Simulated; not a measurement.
# The cost of calculations on C36H26S2

C36H26S2 (SMILES Sc1ccc(-c2ccc(-c3ccc(-c4ccc(-c5ccc(-c6ccc(S)cc6)cc5)cc4)cc3)cc2)cc1) has 64 atoms, and is taken here as neutral and with spin multiplicity 3, which need not be its ground state. A run at the PBE0-D4/def2-SVP level (670 basis functions) needed 22 s, on one NVIDIA H100 GPU and 2 threads of an AMD EPYC 7R13 (Zen 3). Every run below took under a minute.

Neighbour distances: C–S 1.77 Å, C–C 1.40 to 1.48 Å, S–H 1.36 Å, C–H 1.10 Å. Single points, computed with an electronic-structure code. Settings: def2-SVP (670 functions); unrestricted; no search from other starts; density fitting. Hardware for each run: one NVIDIA H100 GPU and 2 threads of an AMD EPYC 7R13 (Zen 3).
- PBE-D4 (started from an earlier run): 12 s; energy −2180.58091 hartree
- PBE0-D4: 22 s; energy −2180.74651 hartree

No ratio is drawn from the two times, since the runs differ in settings.

The PBE0-D4 run was launched with `dft run in.yaml --threads 2 --pin off --events-out ev --progress --plain --max-ram 32768MiB --backend cuda --devices 0, --max-vram 18GiB`.

Each time is the wall time of a single run on a shared host, where other jobs can slow it. Other jobs may have used the GPU too. The times of the program are those of a development build of December 2026. Results belong to these settings; their convergence is not shown here.
